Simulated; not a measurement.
# How long does HSE06 take for Si47C47F?

The system is a supercell of composition Si47C47F with a charge of −1 per cell. A run at the HSE06 level (95 atoms, 1×1×1 shifted k mesh) finished in 3.7 min, on 8 threads of an Arm Neoverse V1, building on an earlier run. Every run below took under five minutes.

Cell: 95 atoms, edges of 10.718, 10.718 and 10.129 Å, angles of 90°, 90° and 120°, 10.61 Å³ per atom. Single points with forces, run with an electronic-structure code. Settings: no spin polarisation.

| Method | Basis | k mesh | Gap (eV) | Largest force (eV/Å) | Wall time | Hardware | Notes |
| --- | --- | --- | --- | --- | --- | --- | --- |
| PBE | PAW (an earlier set), 420 eV | 2×2×2 shifted | 0.58 | 0.074 | 60 s | 8 threads, Arm Neoverse V1 | started from an earlier run; also populations and analysis of states |
| r²SCAN | PAW (an earlier set), 500 eV | 1×1×1 shifted | 0.97 | 0.261 | 29 s | 8 threads, Arm Neoverse V1 |  |
| HSE06 | PAW (an earlier set), 420 eV | 1×1×1 shifted | 1.50 | 0.323 | 3.7 min | 8 threads, Arm Neoverse V1 | started from an earlier run; also populations and analysis of states |
| HSE06 | PAW (an earlier set), 420 eV | 1×1×1 shifted | 1.50 | 0.323 | 14 s | 1 × NVIDIA H100 + 4 threads, AMD EPYC 7R13 (Zen 3) | started from an earlier run; also populations and analysis of states |

No ratio to PBE is drawn for r²SCAN, HSE06 (CPU) or HSE06 (GPU), since the runs differ in hardware or settings.

The HSE06 (CPU) run was launched with `dft run input.yaml --threads 8 --pin off --max-ram 18841MiB --backend cpu --events-out ev --progress --plain --runs-dir out`.

Times are wall-clock times, each measured once on a shared host, where other jobs can slow it. Other jobs may have used the GPU too. The times of the program are those of a development build of December 2026. Gaps lie between the cell's highest filled and lowest empty level on the k mesh. The results hold for the settings shown, and need not be converged.
